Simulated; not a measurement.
# C4H2Br2F2 at 2 levels of theory: results, times and hardware

C4H2Br2F2 (SMILES FCC1=C(F)C1(Br)Br) has 10 atoms, and is taken here as neutral and with spin multiplicity 1. A run at the r²SCAN-D4/def2-SVP level (158 basis functions) finished in 4.2 s, on 4 threads of an Arm Neoverse N1. Every run below took under ten seconds.

Neighbour distances: C–Br 1.96 Å, C–F 1.30 to 1.36 Å, C–C 1.31 to 1.50 Å, C–H 1.10 Å. Single points, run with an electronic-structure code. Hardware for each run: 4 threads of an Arm Neoverse N1.

| Method | Basis | Energy (hartree) | Wall time | Notes |
| --- | --- | --- | --- | --- |
| r²SCAN-D4 | def2-SVP (158 functions) | −5500.43970 | 4.2 s | no search from other starts |
| HF | STO-3G (68 functions) | −5436.07761 | 0.62 s |  |

No ratio is drawn from the two times, since the runs differ in settings.

The r²SCAN-D4/def2-SVP run was launched with `dft run input.yaml --threads 4 --pin off --max-ram 7830MiB --events-out events.jsonl --progress --plain --runs-dir runs`.

Times are wall-clock times, each measured once on a host shared with other jobs, which makes it rough. The times of the program are those of a development build of December 2026. Unless noted, its times include a search for a lower state from other starts. The results hold for the settings shown, and need not be converged.
